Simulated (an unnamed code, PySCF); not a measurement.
The cost of calculations on C5H6FNO

C5H6FNO (SMILES CC(F)c1cnco1) has 14 atoms, and is taken here as neutral and with spin multiplicity 1. A run at the CCSD(T)/def2-SVP level (142 basis functions) finished in 35 s in the unnamed code, on 4 threads of an Arm Neoverse V1.

Neighbour distances include: C–F 1.41 Å, C–O 1.36 to 1.38 Å, C–N 1.30 to 1.39 Å, C–C 1.38 to 1.52 Å. Single points, computed with the unnamed code. Each one ran with 4 threads of an Arm Neoverse V1.

Method   Basis                       Energy (hartree)  Correlation energy (hartree)  Wall time  Notes
MP2      def2-TZVPP (332 functions)  −423.21181        −1.48887                      9.6 s      8 frozen orbitals
CCSD(T)  def2-SVP (142 functions)    −422.51276        −1.28233                      35 s       8 frozen orbitals

No cost ratio is given, since the runs differ in settings.

Another geometry was used too. Neighbour distances include: C–F 1.39 Å, C–O 1.33 to 1.36 Å, C–N 1.29 to 1.36 Å, C–C 1.36 to 1.52 Å. NMR calculation, run with PySCF 2.14.0 (with in-house routines). Settings: pcSseg-1 (166 functions); density fitting; continuum solvent, chloroform; PBE0. Result: mean C shielding 75.5 ppm, mean H shielding 27.15 ppm, HOMO–LUMO gap 6.99 eV.

Neighbour distances include: C–F 1.39 Å, C–O 1.33 to 1.36 Å, C–N 1.29 to 1.36 Å, C–C 1.36 to 1.52 Å. Single point, computed with the unnamed code. Settings: def2-SVP (142 functions); no search from other starts. r²SCAN-D4 took 1.8 s on 4 threads of an Arm Neoverse V1. Result: energy −423.40163 hartree.

The CCSD(T)/def2-SVP run was launched with:
    dft run input.yaml --threads 4 --pin off --max-ram 7830MiB --events-out events.jsonl --progress --plain --runs-dir runs

Each time is the wall time of a single run on a shared host, where other jobs can slow it. The times of the unnamed code are those of a development build of December 2026. Unless noted, its times include a search for a lower state from other starts. The results hold for the settings shown, and need not be converged.
